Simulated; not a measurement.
The cost of calculations on C2H2BCl

C2H2BCl has 6 atoms, and is taken here as neutral and with spin multiplicity 1. A run at the CCSD(T)/def2-TZVPP level (163 basis functions) finished in 26 s, on 2 threads of an Arm Neoverse V2.

Neighbour distances: B–Cl 1.66 Å, C–C 1.27 Å, B–C 1.37 Å, H–H 0.75 Å. No bond of normal length joins C2BCl and H2, which come within 3.12 Å. Single points, computed with an electronic-structure code. Settings: def2-TZVPP (163 functions). Hardware for each run: 2 threads of an Arm Neoverse V2.

Method     Energy (hartree)  Correlation energy (hartree)  HOMO–LUMO gap (eV)  Wall time  Notes
PBE-D4     −562.03727        –                             –                   1.4 s
r²SCAN-D4  −562.26948        –                             –                   3.3 s
B3LYP-D4   −562.39834        –                             –                   1.9 s
PBE0-D4    −562.07566        –                             5.43                2.0 s
ωB97M-V    −562.29963        –                             –                   7.0 s
CCSD(T)    −561.63594        −0.64572                      –                   26 s       8 frozen orbitals

With matching settings and hardware, r²SCAN-D4 took about 2.3 times as long as PBE-D4, ωB97M-V about 5.0 times and CCSD(T) about 18 times.

The CCSD(T) run was launched with:
    dft run in.yaml --threads 2 --pin off --events-out ev --progress --plain --max-ram 4352MiB

Times are wall-clock times, each measured once on a shared host, where other jobs can slow it. The times of the program are those of a development build of December 2026. Unless noted, its times include a search for a lower state from other starts. Results belong to these settings; their convergence is not shown here.
